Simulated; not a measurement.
# C8H4Hf: results and run times by method

C8H4Hf has 13 atoms, and is taken here with a charge of −1 and with spin multiplicity 2. A run at the PBE0-D4/def2-TZVPD level (375 basis functions) took 77 s, on 4 threads of an Arm Neoverse V2, building on an earlier run. Every run below took under five minutes.

Neighbour distances: Hf–C 2.21 Å, C–C 1.25 Å, C–H 1.08 Å. Single points, run with an electronic-structure code. Settings: def2-TZVPD (375 functions); unrestricted; no search from other starts; core potential; started from an earlier run. Each one ran with 4 threads of an Arm Neoverse V2.

| Method | Energy (hartree) | Wall time |
| --- | --- | --- |
| PBE-D4 | −354.83152 | 26 s |
| PBE0-D4 | −354.79965 | 77 s |

No cost ratio is given, because of a start from an earlier run. The highest filled level lies above zero in at least one run, where the extra charge is then held only by the finite basis.

The PBE0-D4 run was launched with `dft run in.yaml --threads 4 --pin off --events-out ev --progress --plain --max-ram 4787MiB`.

Times are wall-clock times, each measured once on a host shared with other jobs, which makes it rough. The times of the program are those of a development build of December 2026. The results hold for the settings shown, and need not be converged.
